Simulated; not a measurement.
# How long does PBE0 take for CH9HfN3?

CH9HfN3 has 14 atoms, and is taken here with a charge of +1 and with spin multiplicity 2. A run at the PBE0/def2-SVPD level (187 basis functions) needed 17 s, on 2 threads of an Arm Neoverse V2. Every run below took under a minute.

Neighbour distances: Hf–N 2.04 Å, Hf–C 2.24 Å, N–H 1.02 Å, C–H 1.11 Å. Single point, run with an electronic-structure code. Settings: def2-SVPD (187 functions); unrestricted; core potential. PBE0 took 17 s on 2 threads of an Arm Neoverse V2. Result: energy −255.20254 hartree.

Another geometry was used too. Neighbour distances: Hf–N 2.04 Å, Hf–C 2.24 Å, N–H 1.01 Å, C–H 1.10 Å. Single point, run with an electronic-structure code. Settings: def2-SVP (133 functions); restricted open-shell; core potential. SVWN5 took 2.5 s on 4 threads of an Arm Neoverse V2. Result: energy −253.58492 hartree.

The PBE0/def2-SVPD run was launched with `dft run input.yaml --threads 2 --pin off --max-ram 6090MiB --events-out events.jsonl --progress --plain --runs-dir runs`.

Each time is the wall time of a single run on a shared host, where other jobs can slow it. The program was a development build of December 2026, and later builds may differ in speed. Unless noted, its times include a search for a lower state from other starts. Results belong to these settings; their convergence is not shown here.
